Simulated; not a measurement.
Timings for In2H6O2: PBE, PBE0 and more

In2H6O2 has 10 atoms, and is taken here with a charge of −1 and with spin multiplicity 2. A run at the PBE0-D4/def2-TZVPD level (246 basis functions) finished in 23 s, on 4 threads of an Arm Neoverse N1, building on an earlier run.

Neighbour distances: In–In 3.35 Å, In–O 2.18 Å, In–H 1.71 to 1.73 Å, O–H 0.96 Å. Single points, computed with an electronic-structure code. Settings: def2-TZVPD (246 functions); unrestricted; no search from other starts; core potential; started from an earlier run. Hardware for each run: 4 threads of an Arm Neoverse N1.

Method     Energy (hartree)  Wall time
PBE-D4     −534.28599        13 s
r²SCAN-D4  −534.51583        26 s
PBE0-D4    −534.28026        23 s

No ratio to PBE-D4 is drawn for r²SCAN-D4 or PBE0-D4, because of a start from an earlier run. The highest filled level lies above zero in at least one run, where the extra charge is then held only by the finite basis.

The PBE0-D4 run was launched with:
    dft run in.yaml --threads 4 --pin off --events-out ev --progress --plain --max-ram 3916MiB

Each time is the wall time of a single run on a shared host, where other jobs can slow it. The program was a development build of December 2026, and later builds may differ in speed. Results belong to these settings; their convergence is not shown here.
